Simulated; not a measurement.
# Timings for C6H8O2: r²SCAN, CCSD(T) and more

C6H8O2 (SMILES O=C1CC2CC1CO2) has 16 atoms, and is taken here as neutral and with spin multiplicity 1. A run at the CCSD(T)/def2-SVP level (152 basis functions) finished in 2.1 min, on 2 threads of an Intel Xeon at 2.5 GHz (Skylake/Cascade Lake).

Neighbour distances: C–O 1.20 to 1.42 Å, C–C 1.53 to 1.54 Å, C–H 1.10 Å. Single points, computed with an electronic-structure code. Hardware for each run: 2 threads of an Intel Xeon at 2.5 GHz (Skylake/Cascade Lake).
- MP2 (def2-TZVPP, 360 functions; 8 frozen orbitals): 45 s; energy −383.16003 hartree, correlation energy −1.44303 hartree
- CCSD(T) (def2-SVP, 152 functions; 8 frozen orbitals): 2.1 min; energy −382.54822 hartree, correlation energy −1.26740 hartree

No ratio is drawn from the two times, since the runs differ in settings.

Another geometry was used too. Neighbour distances: C–O 1.20 to 1.42 Å, C–C 1.52 to 1.54 Å, C–H 1.09 to 1.10 Å. Single point, computed with an electronic-structure code. Settings: def2-SVP (152 functions); no search from other starts. r²SCAN-D4 took 6.3 s on 2 threads of an Intel Xeon at 2.5 GHz (Skylake/Cascade Lake). Result: energy −383.38324 hartree, HOMO–LUMO gap 4.44 eV.

The CCSD(T)/def2-SVP run was launched with `dft run input.yaml --threads 2 --pin off --max-ram 5220MiB --events-out events.jsonl --progress --plain --runs-dir runs`.

Each time is the wall time of a single run on a shared host, where other jobs can slow it. The program was a development build of December 2026, and later builds may differ in speed. Unless noted, its times include a search for a lower state from other starts. The results hold for the settings shown, and need not be converged.
